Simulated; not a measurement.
# Timings for BSiH5O: PBE, CCSD(T) and more

BSiH5O has 8 atoms, and is taken here as neutral and with spin multiplicity 1. A run at the CCSD(T)/def2-TZVPP level (174 basis functions) needed 28 s, on 2 threads of an Arm Neoverse V2. Every run below took under a minute.

Neighbour distances: B–Si 2.07 Å, B–O 1.54 Å, Si–H 1.49 to 1.52 Å, O–H 0.96 to 0.99 Å. Single points, computed with an electronic-structure code. Settings: def2-TZVPP (174 functions). Each one ran with 2 threads of an Arm Neoverse V2.
- PBE-D4: 1.6 s; energy −392.19849 hartree
- r²SCAN-D4: 3.2 s; energy −392.38635 hartree
- B3LYP-D4: 2.2 s; energy −392.51342 hartree
- PBE0-D4: 2.2 s; energy −392.23240 hartree, HOMO–LUMO gap 3.30 eV
- ωB97M-V: 7.0 s; energy −392.40305 hartree
- CCSD(T) (7 frozen orbitals): 28 s; energy −391.82716 hartree, correlation energy −0.53577 hartree

At the same numerical settings on the same kind of machine, r²SCAN-D4 took about 2.0 times as long as PBE-D4, ωB97M-V about 4.4 times and CCSD(T) about 18 times.

The CCSD(T) run was launched with `dft run in.yaml --threads 2 --pin off --events-out ev --progress --plain --max-ram 4352MiB`.

Each time is the wall time of a single run on a host shared with other jobs, which makes it rough. The program was a development build of December 2026, and later builds may differ in speed. Unless noted, its times include a search for a lower state from other starts. Results belong to these settings; their convergence is not shown here.
